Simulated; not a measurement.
# The cost of calculations on C6H8N2O

C6H8N2O (SMILES Cc1cc(C=O)nn1C) has 17 atoms, and is taken here as neutral and with spin multiplicity 1. A geometry optimisation at the PBE0-D4/def2-TZVP level (327 basis functions) took 85 s, on 4 threads of an Arm Neoverse V2.

Neighbour distances at the start include: C–O 1.22 Å, N–N 1.34 Å, C–N 1.35 to 1.45 Å, C–C 1.39 to 1.49 Å. Geometry optimisations, computed with an electronic-structure code.
- LDA (def2-SVP, 166 functions): 18 s on 4 threads of an Arm Neoverse N1; energy −414.30305 hartree, dipole 5.90 D
- HF (6-31G*, 151 functions): 33 s on 4 threads of an Arm Neoverse N1; energy −415.60069 hartree, dipole 5.55 D
- PBE0-D4 (def2-TZVP, 327 functions): 85 s on 4 threads of an Arm Neoverse V2; energy −417.85122 hartree, dipole 5.90 D

No ratio to LDA/def2-SVP is drawn for PBE0-D4/def2-TZVP, since the runs differ in hardware and settings.

The PBE0-D4/def2-TZVP run was launched with `dft run input.yaml --threads 4 --pin off --max-ram 10240MiB --backend cpu --events-out ev --progress --plain --runs-dir out`.

Times are wall-clock times, each measured once on a host shared with other jobs, which makes it rough. The program was a development build of December 2026, and later builds may differ in speed. Unless noted, its times include a search for a lower state from other starts. Results belong to these settings; their convergence is not shown here.
